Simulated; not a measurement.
# What LDA and CCSD(T) cost for CdSi2NH7O

CdSi2NH7O (SMILES [OH][Cd][N]([SiH3])[SiH3]) has 12 atoms, and is taken here as neutral and with spin multiplicity 1. A run at the CCSD(T)/def2-SVP level (130 basis functions) needed 7.5 s, on 4 threads of an Intel Xeon 6975P-C (Granite Rapids). Every run below took under ten seconds.

Neighbour distances include: Cd–O 1.96 Å, Cd–N 2.01 Å, Si–N 1.72 Å, Si–H 1.49 Å. Single points, run with an electronic-structure code. Settings: core potential. Each run used 4 threads of an Intel Xeon 6975P-C (Granite Rapids).

| Method | Basis | Energy (hartree) | Correlation energy (hartree) | HOMO–LUMO gap (eV) | Dipole (D) | Wall time | Notes |
| --- | --- | --- | --- | --- | --- | --- | --- |
| LDA | def2-TZVPP (300 functions) | −877.40899 | – | 3.53 | – | 1.1 s |  |
| revPBE-D4 | def2-TZVPP (300 functions) | −880.96631 | – | 3.73 | – | 1.7 s |  |
| B97M-V | def2-TZVPP (300 functions) | −880.87099 | – | 4.08 | – | 5.5 s |  |
| r²SCAN-D4 | def2-TZVPP (300 functions) | −880.99598 | – | 4.16 | 1.34 | 3.2 s | also forces |
| HSE06-D4 | def2-TZVPP (300 functions) | −880.64055 | – | 5.03 | – | 3.1 s |  |
| PBE0-D4 | def2-TZVPP (300 functions) | −880.66196 | – | 5.80 | – | 2.8 s |  |
| r²SCANh-D4 | def2-TZVPP (300 functions) | −880.96902 | – | 4.95 | – | 3.9 s |  |
| B2PLYP | def2-TZVPP (300 functions) | −880.64181 | – | – | – | 6.0 s | 12 frozen orbitals |
| MP2 | def2-TZVPP (300 functions) | −879.67403 | −1.43212 | – | – | 3.6 s | 12 frozen orbitals |
| RPA@PBE | def2-TZVPP (300 functions) | −880.31995 | −2.16456 | – | – | 5.0 s | 12 frozen orbitals |
| CCSD(T) | def2-SVP (130 functions) | −878.82750 | −1.00017 | – | – | 7.5 s | 12 frozen orbitals |

At the same numerical settings on the same kind of machine, B2PLYP/def2-TZVPP took about 5.2 times as long as LDA/def2-TZVPP, MP2/def2-TZVPP about 3.1 times and RPA@PBE/def2-TZVPP about 4.3 times. No ratio to LDA/def2-TZVPP is drawn for r²SCAN-D4/def2-TZVPP or CCSD(T)/def2-SVP, since the runs differ in settings.

The CCSD(T)/def2-SVP run was launched with `dft run in.yaml --threads 4 --pin off --events-out ev --progress --plain --max-ram 11315MiB`.

Times are wall-clock times, each measured once on a shared host, where other jobs can slow it. The program was a development build of December 2026, and later builds may differ in speed. Unless noted, its times include a search for a lower state from other starts. Results belong to these settings; their convergence is not shown here.
